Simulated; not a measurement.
The cost of calculations on C2H5FGaI

C2H5FGaI has 10 atoms, and is taken here as neutral and with spin multiplicity 1. A run at the CCSD(T)/def2-TZVPP level (261 basis functions) took 9.5 s, on one NVIDIA H100 GPU and 2 threads of an AMD EPYC 7R13 (Zen 3). Every run below took under a minute.

Neighbour distances include: Ga–I 3.02 Å, C–I 2.24 Å, Ga–C 2.02 Å, C–F 1.35 Å. Single points, computed with an electronic-structure code. Settings: core potential.

Method     Basis                       Energy (hartree)  Correlation energy (hartree)  HOMO–LUMO gap (eV)  Dipole (D)  Wall time  Hardware                                            Notes
BLYP-D4    def2-TZVPP (261 functions)  −2401.66041       –                             3.80                –           4.0 s      2 threads, AMD EPYC 7R13 (Zen 3)
revPBE-D4  def2-TZVPP (261 functions)  −2401.54815       –                             3.86                –           3.9 s      2 threads, AMD EPYC 7R13 (Zen 3)
B97M-V     def2-TZVPP (261 functions)  −2401.26387       –                             4.34                –           16 s       2 threads, AMD EPYC 7R13 (Zen 3)
r²SCAN-D4  def2-TZVPP (261 functions)  −2401.69990       –                             4.27                2.16        8.5 s      2 threads, AMD EPYC 7R13 (Zen 3)                    also forces
BHLYP-D4   def2-TZVPP (261 functions)  −2401.52487       –                             7.85                –           7.0 s      2 threads, AMD EPYC 7R13 (Zen 3)
HSE06-D4   def2-TZVPP (261 functions)  −2401.24383       –                             5.08                –           7.0 s      2 threads, AMD EPYC 7R13 (Zen 3)
PBE0-D4    def2-TZVPP (261 functions)  −2401.25518       –                             5.85                –           7.5 s      2 threads, AMD EPYC 7R13 (Zen 3)
B2PLYP     def2-TZVPP (261 functions)  −2401.01618       –                             –                   –           12 s       2 threads, AMD EPYC 7R13 (Zen 3)                    16 frozen orbitals
MP2        def2-QZVPP (492 functions)  −2399.87961       −1.79507                      –                   –           7.5 s      1 × NVIDIA H100 + 2 threads, AMD EPYC 7R13 (Zen 3)  16 frozen orbitals
RPA@PBE    def2-TZVPP (261 functions)  −2399.88987       −1.93417                      –                   –           11 s       2 threads, AMD EPYC 7R13 (Zen 3)                    16 frozen orbitals
CCSD(T)    def2-TZVPP (261 functions)  −2399.39857       −1.36343                      –                   –           9.5 s      1 × NVIDIA H100 + 2 threads, AMD EPYC 7R13 (Zen 3)  16 frozen orbitals

At the same numerical settings on the same kind of machine, HSE06-D4/def2-TZVPP took about 1.7 times as long as BLYP-D4/def2-TZVPP, B2PLYP/def2-TZVPP about 3.0 times and RPA@PBE/def2-TZVPP about 2.6 times. No ratio to BLYP-D4/def2-TZVPP is drawn for some of the others, because of different hardware or settings or possibly different loads on the hosts.

The CCSD(T)/def2-TZVPP run was launched with:
    dft run in.yaml --threads 2 --pin off --events-out ev --progress --plain --max-ram 22528MiB --backend cuda --devices 0, --max-vram 18GiB

Each time is the wall time of a single run on a shared host, where other jobs can slow it. Other jobs may have used the GPU too. The times of the program are those of a development build of December 2026. Unless noted, its times include a search for a lower state from other starts. Results belong to these settings; their convergence is not shown here.
